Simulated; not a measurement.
# What PBE and B2GP-PLYP cost for Cd6Se4Br4

Cd6Se4Br4 has 14 atoms, and is taken here with a charge of +1 and with spin multiplicity 2. A run at the B2GP-PLYP/def2-SVP level (442 basis functions) finished in 43 s, on one NVIDIA H100 GPU and 2 threads of an AMD EPYC 7R13 (Zen 3). Every run below took under five minutes.

Neighbour distances: Cd–Cd 3.13 to 3.54 Å, Cd–Br 2.47 to 2.48 Å, Cd–Se 2.48 to 2.84 Å. Single points, computed with an electronic-structure code. Settings: def2-TZVP (624 functions); unrestricted; no search from other starts; density fitting; core potential. Hardware for each run: one NVIDIA H100 GPU and 2 threads of an AMD EPYC 7R13 (Zen 3).

| Method | Energy (hartree) | Wall time | Notes |
| --- | --- | --- | --- |
| PBE-D4 | −20906.82017 | 31 s | started from an earlier run |
| B3LYP-D4 | −20910.35570 | 65 s | started from an earlier run |
| PBE0-D4 | −20907.40364 | 72 s |  |

No ratio to PBE-D4 is drawn for B3LYP-D4 or PBE0-D4, because of different settings or a start from an earlier run.

Another geometry was used too. Neighbour distances: Cd–Cd 3.15 to 3.56 Å, Cd–Br 2.35 to 2.65 Å, Cd–Se 2.43 to 2.76 Å. The geometry need not be a minimum. Single point, run with an electronic-structure code. Settings: def2-SVP (442 functions); unrestricted; no search from other starts; density fitting; core potential. B2GP-PLYP (72 frozen orbitals) took 43 s on one NVIDIA H100 GPU and 2 threads of an AMD EPYC 7R13 (Zen 3). Result: energy −20901.37361 hartree.

The B2GP-PLYP/def2-SVP run was launched with `dft run in.yaml --threads 2 --pin off --events-out ev --progress --plain --max-ram 32768MiB --backend cuda --devices 0, --max-vram 18GiB`.

Times are wall-clock times, each measured once on a host shared with other jobs, which makes it rough. Other jobs may have used the GPU too. The times of the program are those of a development build of December 2026. Results belong to these settings; their convergence is not shown here.
